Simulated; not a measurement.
# CH4ClGaOSi at 11 levels of theory: results, times and hardware

CH4ClGaOSi has 9 atoms, and is taken here as neutral and with spin multiplicity 1. A run at the CCSD(T)/def2-TZVPP level (250 basis functions) took 3.3 min, on 4 threads of an Arm Neoverse V2. Every run below took under five minutes.

Neighbour distances include: Ga–O 1.83 Å, Si–Cl 2.08 Å, Si–C 1.88 Å, C–O 1.40 Å. Single points, computed with an electronic-structure code. Hardware for each run: 4 threads of an Arm Neoverse V2.

| Method | Basis | Energy (hartree) | Correlation energy (hartree) | HOMO–LUMO gap (eV) | Dipole (D) | Wall time | Notes |
| --- | --- | --- | --- | --- | --- | --- | --- |
| LDA | def2-TZVPP (250 functions) | −2783.84567 | – | 4.00 | – | 1.6 s |  |
| revPBE-D4 | def2-TZVPP (250 functions) | −2790.13336 | – | 4.04 | – | 2.5 s |  |
| B97M-V | def2-TZVPP (250 functions) | −2789.84244 | – | 4.29 | – | 11 s |  |
| r²SCAN-D4 | def2-TZVPP (250 functions) | −2790.30080 | – | 4.43 | 1.08 | 6.0 s | also forces |
| CAM-B3LYP-D4 | def2-TZVPP (250 functions) | −2790.53182 | – | 8.12 | – | 4.5 s |  |
| HSE06-D4 | def2-TZVPP (250 functions) | −2789.75951 | – | 5.11 | – | 4.5 s |  |
| PBE0-D4 | def2-TZVPP (250 functions) | −2789.78048 | – | 5.87 | – | 4.1 s |  |
| PBE-QIDH | def2-TZVPP (250 functions) | −2789.24545 | – | – | – | 7.0 s | 21 frozen orbitals |
| MP2 | def2-QZVPP (463 functions) | −2788.18414 | −1.22850 | – | – | 24 s | 21 frozen orbitals |
| RPA@PBE | def2-TZVPP (250 functions) | −2788.30006 | −1.49363 | – | – | 4.8 s | 21 frozen orbitals |
| CCSD(T) | def2-TZVPP (250 functions) | −2787.88652 | −0.99825 | – | – | 3.3 min | 21 frozen orbitals |

On like hardware and at like settings, PBE-QIDH/def2-TZVPP took about 4.4 times as long as LDA/def2-TZVPP, RPA@PBE/def2-TZVPP about 3.0 times and CCSD(T)/def2-TZVPP about 120 times. No ratio to LDA/def2-TZVPP is drawn for r²SCAN-D4/def2-TZVPP or MP2/def2-QZVPP, since the runs differ in settings.

The CCSD(T)/def2-TZVPP run was launched with `dft run in.yaml --threads 4 --pin off --events-out ev --progress --plain --max-ram 10444MiB`.

Times are wall-clock times, each measured once on a shared host, where other jobs can slow it. The program was a development build of December 2026, and later builds may differ in speed. Unless noted, its times include a search for a lower state from other starts. Results belong to these settings; their convergence is not shown here.
